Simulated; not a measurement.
# How long does CCSD(T) take for C2H2ClSi?

C2H2ClSi has 6 atoms, and is taken here with a charge of +1 and with spin multiplicity 1. A run at the CCSD(T)/def2-TZVPP level (174 basis functions) took 20 s, on 2 threads of an Intel Xeon 6975P-C (Granite Rapids). Every run below took under a minute.

Neighbour distances include: Si–Cl 2.45 Å, Si–C 1.79 Å, C–C 1.22 Å, Cl–H 1.29 Å. Single points, computed with an electronic-structure code. Settings: def2-TZVPP (174 functions). Hardware for each run: 2 threads of an Intel Xeon 6975P-C (Granite Rapids).

| Method | Energy (hartree) | Correlation energy (hartree) | HOMO–LUMO gap (eV) | Wall time | Notes |
| --- | --- | --- | --- | --- | --- |
| PBE-D4 | −826.34413 | – | – | 1.3 s |  |
| r²SCAN-D4 | −826.66409 | – | – | 2.2 s |  |
| B3LYP-D4 | −826.82059 | – | – | 2.4 s |  |
| PBE0-D4 | −826.40321 | – | 4.93 | 1.9 s |  |
| ωB97M-V | −826.70830 | – | – | 5.5 s |  |
| CCSD(T) | −825.66900 | −0.64456 | – | 20 s | 12 frozen orbitals |

At the same numerical settings on the same kind of machine, r²SCAN-D4 took about 1.7 times as long as PBE-D4, ωB97M-V about 4.3 times and CCSD(T) about 15 times.

The CCSD(T) run was launched with `dft run in.yaml --threads 2 --pin off --events-out ev --progress --plain --max-ram 4352MiB`.

Times are wall-clock times, each measured once on a shared host, where other jobs can slow it. The program was a development build of December 2026, and later builds may differ in speed. Unless noted, its times include a search for a lower state from other starts. The results hold for the settings shown, and need not be converged.
